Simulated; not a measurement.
What r²SCAN and PBE0 cost for CH5FNO2

CH5FNO2 (SMILES [NH3+]C(O)(O)F) has 10 atoms, and is taken here with a charge of +1 and with spin multiplicity 3, which need not be its ground state. A run at the PBE0/def2-TZVPD level (239 basis functions) needed 31 s, on 2 threads of an Arm Neoverse V1. Every run below took under a minute.

Neighbour distances include: C–F 1.35 Å, C–O 1.33 to 1.34 Å, C–N 1.56 Å, O–H 0.97 Å. Single point, run with an electronic-structure code. Settings: def2-TZVPD (239 functions); unrestricted. PBE0 took 31 s on 2 threads of an Arm Neoverse V1. Result: energy −345.37452 hartree.

Another geometry was used too. Neighbour distances include: C–F 1.37 Å, C–O 1.34 Å, C–N 1.53 Å, O–H 0.97 Å. Single point, run with an electronic-structure code. Settings: def2-SVP (95 functions); unrestricted; no search from other starts. r²SCAN-D4 took 3.6 s on 2 threads of an Arm Neoverse V1. Result: energy −345.16526 hartree.

The PBE0/def2-TZVPD run was launched with:
    dft run input.yaml --threads 2 --pin off --max-ram 4350MiB --events-out events.jsonl --progress --plain --runs-dir runs

Each time is the wall time of a single run on a shared host, where other jobs can slow it. The program was a development build of December 2026, and later builds may differ in speed. Unless noted, its times include a search for a lower state from other starts. Results belong to these settings; their convergence is not shown here.
